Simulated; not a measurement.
What PBE and CCSD(T) cost for LiBNH3S

LiBNH3S has 7 atoms, and is taken here as neutral and with spin multiplicity 1. A run at the CCSD(T)/def2-TZVPP level (165 basis functions) took 25 s, on 2 threads of an Arm Neoverse V2. Every run below took under a minute.

Neighbour distances include: B–S 1.76 Å, Li–S 2.21 Å, B–N 1.48 Å, Li–N 2.01 Å. Single points, run with an electronic-structure code. Settings: def2-TZVPP (165 functions). Hardware for each run: 2 threads of an Arm Neoverse V2.

Method     Energy (hartree)  Correlation energy (hartree)  HOMO–LUMO gap (eV)  Wall time  Notes
PBE-D4     −486.98008        –                             –                   1.8 s
r²SCAN-D4  −487.20275        –                             –                   3.9 s
B3LYP-D4   −487.32123        –                             –                   2.5 s
PBE0-D4    −487.02671        –                             4.94                2.3 s
ωB97M-V    −487.21728        –                             –                   8.0 s
CCSD(T)    −486.61549        −0.59397                      –                   25 s       7 frozen orbitals

On like hardware and at like settings, r²SCAN-D4 took about 2.2 times as long as PBE-D4, ωB97M-V about 4.5 times and CCSD(T) about 14 times.

The CCSD(T) run was launched with:
    dft run in.yaml --threads 2 --pin off --events-out ev --progress --plain --max-ram 4352MiB

Times are wall-clock times, each measured once on a shared host, where other jobs can slow it. The program was a development build of December 2026, and later builds may differ in speed. Unless noted, its times include a search for a lower state from other starts. Results belong to these settings; their convergence is not shown here.
